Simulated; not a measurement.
# What r²SCAN and CCSD(T) cost for TiH3O3F

TiH3O3F has 8 atoms, and is taken here as neutral and with spin multiplicity 1. A run at the CCSD(T)/def2-SVP level (102 basis functions) took 8.1 s, on 2 threads of an Intel Xeon 6975P-C (Granite Rapids). Every run below took under ten seconds.

Neighbour distances include: Ti–F 1.75 Å, Ti–O 1.74 to 2.16 Å, O–O 1.43 Å, Ti–H 1.68 Å. Single points, computed with an electronic-structure code. Each one ran with 2 threads of an Intel Xeon 6975P-C (Granite Rapids).
- MP2 (def2-TZVPP, 230 functions; 9 frozen orbitals): 4.8 s; energy −1175.78483 hartree, correlation energy −1.41334 hartree
- CCSD(T) (def2-SVP, 102 functions; 9 frozen orbitals): 8.1 s; energy −1174.95428 hartree, correlation energy −1.12687 hartree

No cost ratio is given, since the runs differ in settings.

Another geometry was used too. Neighbour distances include: Ti–F 1.76 Å, Ti–O 1.68 to 2.13 Å, O–O 1.42 Å, Ti–H 1.59 Å. Single point, run with an electronic-structure code. Settings: def2-SVP (102 functions); no search from other starts. r²SCAN-D4 took 1.6 s on 2 threads of an Intel Xeon 6975P-C (Granite Rapids). Result: energy −1176.31527 hartree, HOMO–LUMO gap 4.67 eV.

The CCSD(T)/def2-SVP run was launched with `dft run input.yaml --threads 2 --pin off --max-ram 5220MiB --events-out events.jsonl --progress --plain --runs-dir runs`.

Times are wall-clock times, each measured once on a shared host, where other jobs can slow it. The program was a development build of December 2026, and later builds may differ in speed. Unless noted, its times include a search for a lower state from other starts. The results hold for the settings shown, and need not be converged.
